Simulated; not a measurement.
# Timings for GeSiNH2F3: r²SCAN, CCSD(T) and more

GeSiNH2F3 (SMILES F[Si](F)(F)[NH+]=[GeH-]) has 8 atoms, and is taken here as neutral and with spin multiplicity 1. A run at the CCSD(T)/def2-SVP level (116 basis functions) needed 12 s, on 2 threads of an Intel Xeon 6975P-C (Granite Rapids).

Neighbour distances include: Ge–N 1.88 Å, Si–F 1.59 Å, Si–N 1.71 Å, Ge–H 1.62 Å. Single points, run with an electronic-structure code. Hardware for each run: 2 threads of an Intel Xeon 6975P-C (Granite Rapids).
- PBE0 (def2-SVPD, 167 functions; also forces): 4.5 s; energy −2720.86651 hartree, HOMO–LUMO gap 4.70 eV, dipole 2.44 D
- MP2 (def2-TZVPP, 242 functions; 18 frozen orbitals): 6.3 s; energy −2719.95253 hartree, correlation energy −1.29517 hartree
- CCSD(T) (def2-SVP, 116 functions; 18 frozen orbitals): 12 s; energy −2718.87272 hartree, correlation energy −1.05770 hartree

No ratio to PBE0/def2-SVPD is drawn for MP2/def2-TZVPP or CCSD(T)/def2-SVP, since the runs differ in settings.

Another geometry was used too. Neighbour distances include: Ge–N 1.85 Å, Si–F 1.58 Å, Si–N 1.70 Å, Ge–H 1.64 Å. Single point, computed with an electronic-structure code. Settings: def2-SVP (116 functions); no search from other starts. r²SCAN-D4 took 1.2 s on 2 threads of an Intel Xeon 6975P-C (Granite Rapids). Result: energy −2721.37921 hartree, HOMO–LUMO gap 3.26 eV.

The CCSD(T)/def2-SVP run was launched with `dft run input.yaml --threads 2 --pin off --max-ram 4350MiB --events-out events.jsonl --progress --plain --runs-dir runs`.

Each time is the wall time of a single run on a host shared with other jobs, which makes it rough. The times of the program are those of a development build of December 2026. Unless noted, its times include a search for a lower state from other starts. The results hold for the settings shown, and need not be converged.
